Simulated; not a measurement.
# CH2MgS: results and run times by method

CH2MgS has 5 atoms, and is taken here as neutral and with spin multiplicity 1. A run at the r²SCAN-D4/def2-SVP level (60 basis functions) finished in 1.8 s, on 1 thread of an Arm Neoverse V1.

Neighbour distances: Mg–S 3.07 Å, C–S 1.57 Å, Mg–C 2.19 Å, Mg–H 2.00 Å. No bond of normal length joins CHMgS and H, which come within 0.92 Å. Single points, computed with an electronic-structure code. Each one ran with 1 thread of an Arm Neoverse V1.
- r²SCAN-D4 (def2-SVP, 60 functions; no search from other starts): 1.8 s; energy −637.13943 hartree
- HF (STO-3G, 25 functions): 0.12 s; energy −628.59219 hartree

No cost ratio is given, since the runs differ in settings.

The r²SCAN-D4/def2-SVP run was launched with `dft run input.yaml --threads 1 --pin off --max-ram 2610MiB --events-out events.jsonl --progress --plain --runs-dir runs`.

Times are wall-clock times, each measured once on a host shared with other jobs, which makes it rough. The program was a development build of December 2026, and later builds may differ in speed. Unless noted, its times include a search for a lower state from other starts. The results hold for the settings shown, and need not be converged.
